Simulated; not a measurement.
# C2H8GeSSi: results and run times by method

C2H8GeSSi (SMILES C=C[SiH](S)[GeH3]) has 13 atoms, and is taken here as neutral and with spin multiplicity 1. A run at the CCSD(T)/def2-SVP level (136 basis functions) finished in 11 s, on 2 threads of an Intel Xeon 6975P-C (Granite Rapids).

Neighbour distances include: Ge–Si 2.40 Å, Si–S 2.18 Å, Si–C 1.88 Å, C–C 1.34 Å. Single points, run with an electronic-structure code. Hardware for each run: 2 threads of an Intel Xeon 6975P-C (Granite Rapids).

| Method | Basis | Energy (hartree) | Correlation energy (hartree) | Wall time | Notes |
| --- | --- | --- | --- | --- | --- |
| MP2 | def2-TZVPP (306 functions) | −2843.17602 | −0.88835 | 9.3 s | 21 frozen orbitals |
| CCSD(T) | def2-SVP (136 functions) | −2842.51452 | −0.82025 | 11 s | 21 frozen orbitals |

No ratio is drawn from the two times, since the runs differ in settings.

Another geometry was used too. Neighbour distances include: Ge–Si 2.34 Å, Si–S 2.16 Å, Si–C 1.89 Å, C–C 1.32 Å. Single point, computed with an electronic-structure code. Settings: def2-SVP (136 functions); no search from other starts. r²SCAN-D4 took 1.4 s on 2 threads of an Intel Xeon 6975P-C (Granite Rapids). Result: energy −2845.06828 hartree, HOMO–LUMO gap 4.82 eV.

The CCSD(T)/def2-SVP run was launched with `dft run input.yaml --threads 2 --pin off --max-ram 5220MiB --events-out events.jsonl --progress --plain --runs-dir runs`.

Times are wall-clock times, each measured once on a host shared with other jobs, which makes it rough. The times of the program are those of a development build of December 2026. Unless noted, its times include a search for a lower state from other starts. The results hold for the settings shown, and need not be converged.
